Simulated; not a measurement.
Timings for CH3BFNO: LDA, CCSD(T) and more

CH3BFNO (SMILES OC1(F)BN1) has 8 atoms, and is taken here as neutral and with spin multiplicity 1. A run at the CCSD(T)/def2-TZVPP level (197 basis functions) took 74 s, on 2 threads of an Arm Neoverse V2. Every run below took under five minutes.

Neighbour distances include: C–F 1.38 Å, C–O 1.37 Å, C–N 1.42 Å, B–N 1.36 Å. Single points, run with an electronic-structure code. Each run used 2 threads of an Arm Neoverse V2.

Method      Basis                       Energy (hartree)  Correlation energy (hartree)  HOMO–LUMO gap (eV)  Dipole (D)  Wall time  Notes
LDA         def2-TZVPP (197 functions)  −292.44013        –                             4.96                –           1.1 s
revPBE-D4   def2-TZVPP (197 functions)  −294.60414        –                             5.12                –           1.8 s
B97M-V      def2-TZVPP (197 functions)  −294.61995        –                             5.82                –           8.0 s
r²SCAN-D4   def2-TZVPP (197 functions)  −294.53284        –                             5.71                2.38        4.1 s      also forces
HSE06-D4    def2-TZVPP (197 functions)  −294.35188        –                             6.78                –           2.7 s
PBE0-D4     def2-TZVPP (197 functions)  −294.36595        –                             7.57                –           2.2 s
r²SCANh-D4  def2-TZVPP (197 functions)  −294.51667        –                             6.62                –           4.2 s
B2PLYP      def2-TZVPP (197 functions)  −294.47552        –                             –                   –           4.2 s      5 frozen orbitals
MP2         def2-QZVPP (375 functions)  −294.17557        −1.01998                      –                   –           15 s       5 frozen orbitals
RPA@PBE     def2-TZVPP (197 functions)  −294.54613        −1.45849                      –                   –           4.3 s      5 frozen orbitals
CCSD(T)     def2-TZVPP (197 functions)  −294.14008        −0.99772                      –                   –           74 s       5 frozen orbitals

At the same numerical settings on the same kind of machine, B2PLYP/def2-TZVPP took about 4.0 times as long as LDA/def2-TZVPP, RPA@PBE/def2-TZVPP about 4.1 times and CCSD(T)/def2-TZVPP about 70 times. No ratio to LDA/def2-TZVPP is drawn for r²SCAN-D4/def2-TZVPP or MP2/def2-QZVPP, since the runs differ in settings.

The CCSD(T)/def2-TZVPP run was launched with:
    dft run in.yaml --threads 2 --pin off --events-out ev --progress --plain --max-ram 4352MiB

Times are wall-clock times, each measured once on a shared host, where other jobs can slow it. The program was a development build of December 2026, and later builds may differ in speed. Unless noted, its times include a search for a lower state from other starts. Results belong to these settings; their convergence is not shown here.
